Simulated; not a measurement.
How long does PBE0 take for BH4SOF?

BH4SOF has 8 atoms, and is taken here as neutral and with spin multiplicity 1. A geometry optimisation at the PBE0-D4/def2-SVP level (80 basis functions) took 39 s, on 1 thread of an Intel Xeon Platinum 8259CL (Cascade Lake).

Neighbour distances at the start include: B–F 1.33 Å, B–O 1.38 Å, S–H 1.35 to 1.38 Å, O–H 0.97 Å. No bond of normal length joins BH2OF and H2S, which come within 2.21 Å. Geometry optimisation, computed with an electronic-structure code. Settings: def2-SVP (80 functions). PBE0-D4 took 39 s on 1 thread of an Intel Xeon Platinum 8259CL (Cascade Lake). Result: energy −599.98876 hartree, dipole 1.32 D.

Neighbour distances at the start include: B–F 1.33 Å, B–O 1.36 Å, S–H 1.36 to 1.38 Å, O–H 0.97 Å. No bond of normal length joins BH2OF and H2S, which come within 1.87 Å. Geometry optimisation, computed with an electronic-structure code. Settings: def2-SVP (80 functions). PBE-D4 took 31 s on 1 thread of an Intel Xeon 6975P-C (Granite Rapids). Result: energy −599.94532 hartree, dipole 1.74 D.

The PBE0-D4 run was launched with:
    dft run input.yaml --threads 1 --pin off --max-ram 2048MiB --backend cpu --events-out ev --progress --plain --runs-dir out

Times are wall-clock times, each measured once on a shared host, where other jobs can slow it. The times of the program are those of a development build of December 2026. Unless noted, its times include a search for a lower state from other starts. Results belong to these settings; their convergence is not shown here.
